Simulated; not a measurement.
How long does r²SCAN take for C2H3Si2?

C2H3Si2 (SMILES [C-]#C[SiH2][SiH]) has 7 atoms, and is taken here with a charge of −1 and with spin multiplicity 1. A run at the r²SCAN-D4/def2-SVPD level (112 basis functions) needed 3.3 s, on 2 threads of an Intel Xeon at 2.5 GHz (Skylake/Cascade Lake).

Neighbour distances: Si–Si 2.26 Å, Si–C 1.83 Å, C–C 1.24 Å, Si–H 1.52 to 1.53 Å. Single points, computed with an electronic-structure code. Hardware for each run: 2 threads of an Intel Xeon at 2.5 GHz (Skylake/Cascade Lake).

Method     Basis                      Energy (hartree)  HOMO–LUMO gap (eV)  Wall time  Notes
r²SCAN-D4  def2-SVPD (112 functions)  −656.53119        1.08                3.3 s      no search from other starts
HF         STO-3G (31 functions)      −647.39639        –                   0.33 s

No ratio is drawn from the two times, since the runs differ in settings.

The r²SCAN-D4/def2-SVPD run was launched with:
    dft run input.yaml --threads 2 --pin off --max-ram 4350MiB --events-out events.jsonl --progress --plain --runs-dir runs

Each time is the wall time of a single run on a shared host, where other jobs can slow it. The program was a development build of December 2026, and later builds may differ in speed. Unless noted, its times include a search for a lower state from other starts. Results belong to these settings; their convergence is not shown here.
